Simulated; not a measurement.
Timings for Nb4B4: PBE, PBE0 and more

Nb4B4 has 8 atoms, and is taken here with a charge of +1 and with spin multiplicity 2. A run at the PBE0-D4/def2-TZVP level (284 basis functions) finished in 53 s, on 4 threads of an AMD EPYC 9R45 (Zen 5). Every run below took under a minute.

Neighbour distances: Nb–Nb 2.41 to 2.88 Å, Nb–B 2.08 to 2.23 Å, B–B 1.67 Å. Single points, computed with an electronic-structure code. Settings: def2-TZVP (284 functions); unrestricted; no search from other starts; core potential. Each one ran with 4 threads of an AMD EPYC 9R45 (Zen 5).

Method     Energy (hartree)  Wall time  Notes
PBE-D4     −326.97576        7.0 s      started from an earlier run
r²SCAN-D4  −327.04153        36 s       started from an earlier run
PBE0-D4    −326.78207        53 s

No ratio to PBE-D4 is drawn for r²SCAN-D4 or PBE0-D4, because of different settings or a start from an earlier run.

The PBE0-D4 run was launched with:
    dft run in.yaml --threads 4 --pin off --events-out ev --progress --plain --max-ram 4787MiB

Times are wall-clock times, each measured once on a host shared with other jobs, which makes it rough. The program was a development build of December 2026, and later builds may differ in speed. Results belong to these settings; their convergence is not shown here.
